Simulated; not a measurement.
# BSiHOCl2: results and run times by method

BSiHOCl2 (SMILES [B]O[SiH](Cl)Cl) has 6 atoms, and is taken here as neutral and with spin multiplicity 1. A run at the r²SCAN-D4/def2-SVP level (87 basis functions) needed 1.3 s, on 1 thread of an Intel Xeon 6975P-C (Granite Rapids).

Neighbour distances: Si–Cl 2.01 Å, Si–O 1.63 Å, B–O 1.25 Å, Si–H 1.45 Å. Single points, run with an electronic-structure code. Hardware for each run: 1 thread of an Intel Xeon 6975P-C (Granite Rapids).
- r²SCAN-D4 (def2-SVP, 87 functions; no search from other starts): 1.3 s; energy −1310.07783 hartree, HOMO–LUMO gap 4.65 eV
- HF (STO-3G, 38 functions): 0.18 s; energy −1293.65387 hartree

No cost ratio is given, since the runs differ in settings.

The r²SCAN-D4/def2-SVP run was launched with `dft run input.yaml --threads 1 --pin off --max-ram 2610MiB --events-out events.jsonl --progress --plain --runs-dir runs`.

Each time is the wall time of a single run on a shared host, where other jobs can slow it. The times of the program are those of a development build of December 2026. Unless noted, its times include a search for a lower state from other starts. Results belong to these settings; their convergence is not shown here.
